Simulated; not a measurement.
# Timings for C5H6N2: PBE, B2PLYP and more

C5H6N2 has 13 atoms, and is taken here with a charge of +1 and with spin multiplicity 2. A run at the B2PLYP/def2-TZVPP level finished in 69 s, on 4 threads of an Arm Neoverse N1. Every run below took under five minutes.

Neighbour distances: C–N 1.16 to 1.17 Å, C–C 1.42 to 1.61 Å, C–H 1.09 to 1.11 Å. Single points, computed with an electronic-structure code. Settings: def2-TZVPP; unrestricted. Each run used 4 threads of an Arm Neoverse N1.

| Method | Energy (hartree) | Wall time | Notes |
| --- | --- | --- | --- |
| LDA | −300.62980 | 15 s |  |
| PBE-D4 | −302.95855 | 27 s |  |
| r²SCAN-D4 | −303.14977 | 52 s |  |
| B3LYP-D4 | −303.33855 | 44 s |  |
| PBE0-D4 | −302.95600 | 36 s |  |
| ωB97M-V | −303.18847 | 2.7 min |  |
| B2PLYP | −303.05607 | 69 s | 7 frozen orbitals |

No ratio to PBE-D4 is drawn for the higher levels, because of searches for a lower state.

The B2PLYP run was launched with `dft run input.yaml --threads 4 --pin off --max-ram 10240MiB --backend cpu --events-out ev --progress --plain --runs-dir out`.

Times are wall-clock times, each measured once on a host shared with other jobs, which makes it rough. The times of the program are those of a development build of December 2026. Unless noted, its times include a search for a lower state from other starts. Results belong to these settings; their convergence is not shown here.
